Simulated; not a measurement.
# What PBE and HSE06 cost for MgAl47N47

The system is a supercell of composition MgAl47N47 with a charge of +2 per cell. A run at the HSE06 level (95 atoms, 1×1×1 k mesh) finished in 42 s, on one NVIDIA H100 GPU and 4 threads of an AMD EPYC 7R13 (Zen 3). Every run below took under a minute.

Cell: 95 atoms, edges of 9.341, 10.787 and 9.967 Å, angles of 90°, 10.57 Å³ per atom. Single points with forces, populations and analysis of states, run with an electronic-structure code. Settings: no spin polarisation. Hardware for each run: one NVIDIA H100 GPU and 4 threads of an AMD EPYC 7R13 (Zen 3).
- LDA (plane waves to 420 eV with PAW; 1×1×1 shifted mesh; symmetry off): 6.1 s; gap 1.94 eV, largest force 0.172 eV/Å
- PBE (plane waves to 420 eV with PAW; 1×1×1 shifted mesh; symmetry off): 6.1 s; gap 1.96 eV, largest force 0.045 eV/Å
- r²SCAN (plane waves to 500 eV with PAW; 1×1×1 shifted mesh; symmetry off): 12 s; gap 2.29 eV, largest force 0.123 eV/Å
- HSE06 (plane waves to 420 eV with PAW; 1×1×1 mesh): 42 s; gap 2.66 eV, largest force 0.310 eV/Å
- PBE0 (plane waves to 420 eV with PAW; 1×1×1 shifted mesh; symmetry off): 41 s; gap 3.70 eV, largest force 0.251 eV/Å

No ratio to PBE is drawn for r²SCAN, HSE06 or PBE0, because of different settings or a GPU on a shared host. The gap is 1.74 eV wider with PBE0 than with PBE.

The HSE06 run was launched with `dft run in.yaml --threads 4 --pin off --max-ram 61750MiB --runs-dir r --events-out ev --progress --plain --backend cuda --devices 0, --max-vram 37GiB`.

Each time is the wall time of a single run on a host shared with other jobs, which makes it rough. Other jobs may have used the GPU too. The times of the program are those of a development build of December 2026. Gaps lie between the cell's highest filled and lowest empty level on the k mesh. The results hold for the settings shown, and need not be converged.
